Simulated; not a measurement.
# GaH2: results and run times by method

GaH2 has 3 atoms, and is taken here with a charge of +1 and with spin multiplicity 5, which need not be its ground state. A run at the full CI/cc-pVQZ level (128 basis functions) finished in 1.8 min, on one NVIDIA H100 GPU and 2 threads of an AMD EPYC 7R13 (Zen 3).

Neighbour distances: Ga–H 1.77 Å. Single points, computed with an electronic-structure code.

| Method | Basis | Energy (hartree) | Correlation energy (hartree) | Wall time | Hardware | Notes |
| --- | --- | --- | --- | --- | --- | --- |
| PBE | cc-pVQZ (128 functions) | −1925.10127 | – | 6.0 s | 1 × NVIDIA H100 + 2 threads, AMD EPYC 7R13 (Zen 3) | unrestricted |
| r²SCAN | cc-pVQZ (128 functions) | −1925.39501 | – | 4.5 s | 1 × NVIDIA H100 + 2 threads, AMD EPYC 7R13 (Zen 3) | unrestricted |
| HF | cc-pVQZ (128 functions) | −1923.86703 | – | 1.1 s | 1 thread, AMD EPYC 7R13 (Zen 3) | unrestricted |
| B3LYP | cc-pVQZ (128 functions) | −1925.44194 | – | 5.5 s | 1 × NVIDIA H100 + 2 threads, AMD EPYC 7R13 (Zen 3) | unrestricted |
| PBE0 | cc-pVQZ (128 functions) | −1925.15094 | – | 5.5 s | 1 × NVIDIA H100 + 2 threads, AMD EPYC 7R13 (Zen 3) | unrestricted |
| ωB97M-V | cc-pVQZ (128 functions) | −1925.27549 | – | 7.5 s | 1 × NVIDIA H100 + 2 threads, AMD EPYC 7R13 (Zen 3) | unrestricted |
| B2PLYP | cc-pVQZ (128 functions) | −1924.98406 | – | 7.0 s | 1 × NVIDIA H100 + 2 threads, AMD EPYC 7R13 (Zen 3) | 14 frozen orbitals; unrestricted |
| MP2 | def2-TZVP (60 functions) | −1923.96851 | −0.14584 | 0.63 s | 1 thread, Intel Xeon 6975P-C (Granite Rapids) | 9 frozen orbitals; unrestricted; also forces |
| RPA@PBE | cc-pVQZ (128 functions) | −1923.93551 | −0.09041 | 6.5 s | 1 × NVIDIA H100 + 2 threads, AMD EPYC 7R13 (Zen 3) | 14 frozen orbitals; unrestricted |
| SC-NEVPT2(4,9) | 6-31G* (39 functions) | −1923.53788 | – | 1.4 s | 1 thread, Intel Xeon 6975P-C (Granite Rapids) | frozen core; restricted open-shell |
| CCSD(T) | cc-pVQZ (128 functions) | −1923.88228 | −0.01523 | 4.1 s | 1 × NVIDIA H100 + 2 threads, AMD EPYC 7R13 (Zen 3) | 14 frozen orbitals; unrestricted |
| CCSDT(Q) | cc-pVQZ (128 functions) | −1923.88234 | −0.01528 | 13 s | 1 × NVIDIA H100 + 2 threads, AMD EPYC 7R13 (Zen 3) | 14 frozen orbitals; unrestricted |
| CCSDTQ | STO-3G (20 functions) | −1901.73515 | −0.00017 | 2.3 s | 1 thread, Intel Xeon 6975P-C (Granite Rapids) | 14 frozen orbitals; unrestricted |
| full CI | cc-pVQZ (128 functions) | −1923.88077 | – | 1.8 min | 1 × NVIDIA H100 + 2 threads, AMD EPYC 7R13 (Zen 3) | 14 frozen orbitals; restricted open-shell |

No ratio to PBE/cc-pVQZ is drawn for the higher levels, because of different hardware or settings or searches for a lower state.

The full CI/cc-pVQZ run was launched with `dft run in.yaml --threads 2 --pin off --events-out ev --progress --plain --max-ram 24576MiB --backend cuda --devices 0, --max-vram 18GiB`.

Each time is the wall time of a single run on a host shared with other jobs, which makes it rough. Other jobs may have used the GPU too. The times of the program are those of a development build of December 2026. Unless noted, its times include a search for a lower state from other starts. Results belong to these settings; their convergence is not shown here.
